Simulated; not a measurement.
# The cost of calculations on GeSiHO

GeSiHO has 4 atoms, and is taken here with a charge of +1 and with spin multiplicity 3, which need not be its ground state. A run at the CCSDT(Q)/cc-pVDZ level (64 basis functions) finished in 3.3 min, on 1 thread of an Arm Neoverse V1. Every run below took under five minutes.

Neighbour distances: Ge–Si 2.36 Å, Ge–O 1.66 Å, Ge–H 1.55 Å. Single points, computed with an electronic-structure code. Settings: cc-pVDZ (64 functions). Hardware for each run: 1 thread of an Arm Neoverse V1.

| Method | Energy (hartree) | Correlation energy (hartree) | Wall time | Notes |
| --- | --- | --- | --- | --- |
| PBE | −2441.32954 | – | 14 s | unrestricted |
| r²SCAN | −2441.78372 | – | 21 s | unrestricted |
| HF | −2439.33768 | – | 11 s | unrestricted |
| B3LYP | −2441.92238 | – | 4.8 s | unrestricted |
| HSE06 | −2441.38479 | – | 11 s | unrestricted |
| PBE0 | −2441.39294 | – | 6.0 s | unrestricted |
| PBE-QIDH | −2440.87053 | – | 10 s | 20 frozen orbitals; unrestricted |
| MP2 | −2439.60568 | −0.27587 | 28 s | 20 frozen orbitals; restricted open-shell |
| RPA@PBE | −2439.81301 | −0.56480 | 17 s | 20 frozen orbitals; unrestricted |
| CCSD(T) | −2439.66651 | −0.32883 | 76 s | 20 frozen orbitals; unrestricted |
| CCSDT(Q) | −2439.67242 | −0.33473 | 3.3 min | 20 frozen orbitals; unrestricted |

No ratio to PBE is drawn for the higher levels, because of different settings or searches for a lower state. CCSDT(Q) lies 5.91 millihartree below CCSD(T). The T1 diagnostic reaches 0.077, so coupled cluster is less dependable here than usual.

The CCSDT(Q) run was launched with `dft run in.yaml --threads 1 --pin off --events-out ev --progress --plain --max-ram 2393MiB`.

Times are wall-clock times, each measured once on a host shared with other jobs, which makes it rough. The program was a development build of December 2026, and later builds may differ in speed. Unless noted, its times include a search for a lower state from other starts. The results hold for the settings shown, and need not be converged.
